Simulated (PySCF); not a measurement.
C8H8S at 2 levels of theory: results, times and hardware

C8H8S (SMILES CC(=S)c1ccccc1) has 17 atoms, and is taken here as neutral and with spin multiplicity 1. A TDDFT calculation at the B3LYP/def2-SVPD level (251 basis functions) took 76 s in PySCF, on 1 thread of an Arm Neoverse N1. Every run below took under five minutes.

Neighbour distances: C–S 1.63 Å, C–C 1.38 to 1.49 Å, C–H 1.08 to 1.09 Å. NMR calculation, run with PySCF 2.14.0 (with in-house routines). Settings: pcSseg-1 (200 functions); density fitting. PBE0 took 84 s on 1 thread of an Intel Xeon at 2.5 GHz. Result: mean C shielding 44.5 ppm, mean H shielding 25.65 ppm, HOMO–LUMO gap 4.05 eV.

Another geometry was used too. Neighbour distances: C–S 1.64 Å, C–C 1.39 to 1.50 Å, C–H 1.09 to 1.10 Å. TDDFT calculation with polarisability, computed with PySCF 2.14.0 (with in-house routines). Settings: def2-SVPD (251 functions); density fitting; continuum solvent, benzene. B3LYP (6 singlets) took 76 s on 1 thread of an Arm Neoverse N1. Result: lowest singlet excitation 2.18 eV, HOMO–LUMO gap 3.41 eV.

Times are wall-clock times, each measured once on a shared host, where other jobs can slow it. The results hold for the settings shown, and need not be converged.
